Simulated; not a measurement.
# How long does CCSD(T) take for InGeH4Cl?

InGeH4Cl has 7 atoms, and is taken here with a charge of +1 and with spin multiplicity 2. A run at the CCSD(T)/def2-TZVPP level (196 basis functions) took 27 s, on one NVIDIA H100 GPU and 2 threads of an AMD EPYC 7R13 (Zen 3).

Neighbour distances: In–Ge 2.59 Å, In–Cl 2.35 Å, In–H 1.72 Å, Ge–H 1.54 Å. Single points, run with an electronic-structure code. Settings: unrestricted; core potential.

| Method | Basis | Energy (hartree) | Correlation energy (hartree) | Wall time | Hardware | Notes |
| --- | --- | --- | --- | --- | --- | --- |
| PBE-D4 | def2-TZVPP (196 functions) | −2728.95711 | – | 8.0 s | 2 threads, AMD EPYC 7R13 (Zen 3) |  |
| r²SCAN-D4 | def2-TZVPP (196 functions) | −2729.49048 | – | 13 s | 2 threads, AMD EPYC 7R13 (Zen 3) |  |
| B3LYP-D4 | def2-TZVPP (196 functions) | −2729.59722 | – | 14 s | 2 threads, AMD EPYC 7R13 (Zen 3) |  |
| PBE0-D4 | def2-TZVPP (196 functions) | −2729.04134 | – | 14 s | 2 threads, AMD EPYC 7R13 (Zen 3) |  |
| ωB97M-V | def2-TZVPP (196 functions) | −2729.23983 | – | 39 s | 2 threads, AMD EPYC 7R13 (Zen 3) |  |
| B2PLYP | def2-TZVPP (196 functions) | −2728.73268 | – | 30 s | 2 threads, AMD EPYC 7R13 (Zen 3) | 18 frozen orbitals |
| MP2 | def2-QZVPP (361 functions) | −2727.37454 | −1.18323 | 32 s | 1 × NVIDIA H100 + 2 threads, AMD EPYC 7R13 (Zen 3) | 18 frozen orbitals |
| CCSD(T) | def2-TZVPP (196 functions) | −2726.90763 | −0.77397 | 27 s | 1 × NVIDIA H100 + 2 threads, AMD EPYC 7R13 (Zen 3) | 18 frozen orbitals |

No ratio to PBE-D4/def2-TZVPP is drawn for the higher levels, because of different hardware or settings or searches for a lower state. A busy host probably lengthened the runs of MP2/def2-QZVPP and CCSD(T)/def2-TZVPP.

The CCSD(T)/def2-TZVPP run was launched with `dft run in.yaml --threads 2 --pin off --events-out ev --progress --plain --max-ram 32768MiB --backend cuda --devices 0, --max-vram 18GiB`.

Times are wall-clock times, each measured once on a shared host, where other jobs can slow it. Other jobs may have used the GPU too. The program was a development build of December 2026, and later builds may differ in speed. Unless noted, its times include a search for a lower state from other starts. Results belong to these settings; their convergence is not shown here.
